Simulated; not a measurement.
The cost of calculations on InGaGeH3Cl

InGaGeH3Cl has 7 atoms, and is taken here as neutral and with spin multiplicity 1. A run at the CCSD(T)/def2-SVP level (123 basis functions) needed 29 s, on 2 threads of an Intel Xeon Platinum 8488C (Sapphire Rapids). Every run below took under a minute.

Neighbour distances: In–Cl 2.74 Å, Ga–Cl 2.50 Å, Ge–H 1.65 to 1.68 Å. No bond of normal length joins InGaCl and GeH3, which come within 2.16 Å. Single points, computed with an electronic-structure code. Settings: core potential. Each run used 2 threads of an Intel Xeon Platinum 8488C (Sapphire Rapids).

Method   Basis                       Energy (hartree)  Correlation energy (hartree)  Wall time  Notes
MP2      def2-TZVPP (230 functions)  −4650.08820       −0.94280                      12 s       27 frozen orbitals
CCSD(T)  def2-SVP (123 functions)    −4649.16671       −0.69585                      29 s       27 frozen orbitals

No ratio is drawn from the two times, since the runs differ in settings.

The CCSD(T)/def2-SVP run was launched with:
    dft run input.yaml --threads 2 --pin off --max-ram 4350MiB --events-out events.jsonl --progress --plain --runs-dir runs

Each time is the wall time of a single run on a shared host, where other jobs can slow it. The times of the program are those of a development build of December 2026. Unless noted, its times include a search for a lower state from other starts. Results belong to these settings; their convergence is not shown here.
